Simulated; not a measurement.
# How long does CCSD(T) take for C2H2FSi?

C2H2FSi has 6 atoms, and is taken here with a charge of +1 and with spin multiplicity 1. A run at the CCSD(T)/def2-TZVPP level (163 basis functions) took 22 s, on 2 threads of an Arm Neoverse V1.

Neighbour distances: Si–C 1.73 Å, C–F 1.23 Å, C–C 1.21 Å, Si–H 1.47 Å. Single points, computed with an electronic-structure code. Settings: def2-TZVPP (163 functions). Each one ran with 2 threads of an Arm Neoverse V1.
- PBE-D4: 1.4 s; energy −466.07866 hartree
- r²SCAN-D4: 2.6 s; energy −466.29993 hartree
- B3LYP-D4: 1.8 s; energy −466.44343 hartree
- PBE0-D4: 1.7 s; energy −466.10207 hartree, HOMO–LUMO gap 5.08 eV
- ωB97M-V: 6.0 s; energy −466.34204 hartree
- CCSD(T) (8 frozen orbitals): 22 s; energy −465.64522 hartree, correlation energy −0.67816 hartree

At the same numerical settings on the same kind of machine, r²SCAN-D4 took about 1.9 times as long as PBE-D4, ωB97M-V about 4.3 times and CCSD(T) about 15 times.

The CCSD(T) run was launched with `dft run in.yaml --threads 2 --pin off --events-out ev --progress --plain --max-ram 4352MiB`.

Times are wall-clock times, each measured once on a shared host, where other jobs can slow it. The program was a development build of December 2026, and later builds may differ in speed. Unless noted, its times include a search for a lower state from other starts. The results hold for the settings shown, and need not be converged.
